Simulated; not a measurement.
# In3BiP2: results and run times by method

The system is a crystal of composition In3BiP2. A run at the HSE06 level (6 atoms, 6×6×6 k mesh) finished in 3.1 min, on one NVIDIA H100 GPU and 2 threads of an AMD EPYC 7R13 (Zen 3). Every run below took under five minutes.

Cell: 6 atoms, space group I-4m2, edges of 9.813 Å, angles of 154.3°, 154.3° and 36.6°, 29.55 Å³ per atom. Single points with forces and stress, computed with an electronic-structure code. Settings: no spin polarisation.
- PBE (plane waves to 420 eV with PAW; 6×6×6 mesh): 5.4 s on 4 threads of an Arm Neoverse V1; no gap, pressure 1.6 GPa, largest force 0.066 eV/Å
- r²SCAN (plane waves to 500 eV with PAW; 8×8×8 mesh; also bands on a path and fields on a grid): 35 s on 2 threads of an AMD EPYC 7R13 (Zen 3); no gap, pressure 0.0 GPa, largest force 0.000 eV/Å
- HSE06 (plane waves to 420 eV with PAW; 6×6×6 mesh; also bands on a path): 3.1 min on one NVIDIA H100 GPU and 2 threads of an AMD EPYC 7R13 (Zen 3); no gap, pressure −0.2 GPa, largest force 0.033 eV/Å

No ratio to PBE is drawn for r²SCAN or HSE06, since the runs differ in hardware and settings.

Starting cell: 6 atoms, space group I-4m2, edges of 9.951 Å, angles of 154.4°, 154.4° and 36.5°, 30.53 Å³ per atom. Relaxation of cell and atoms, computed with an electronic-structure code. Settings: plane waves to 500 eV with PAW; an 8×8×8 k mesh; no spin polarisation. r²SCAN took 1.8 min on 2 threads of an AMD EPYC 7R13 (Zen 3). Result: relaxed volume 29.55 Å³/atom, no gap.

The r²SCAN (relaxation) run was launched with `dft run input.yaml --threads 2 --pin off --max-ram 20275MiB --backend cpu --events-out ev --progress --plain --runs-dir out`.

Times are wall-clock times, each measured once on a host shared with other jobs, which makes it rough. Other jobs may have used the GPU too. The program was a development build of December 2026, and later builds may differ in speed. Results belong to these settings; their convergence is not shown here.
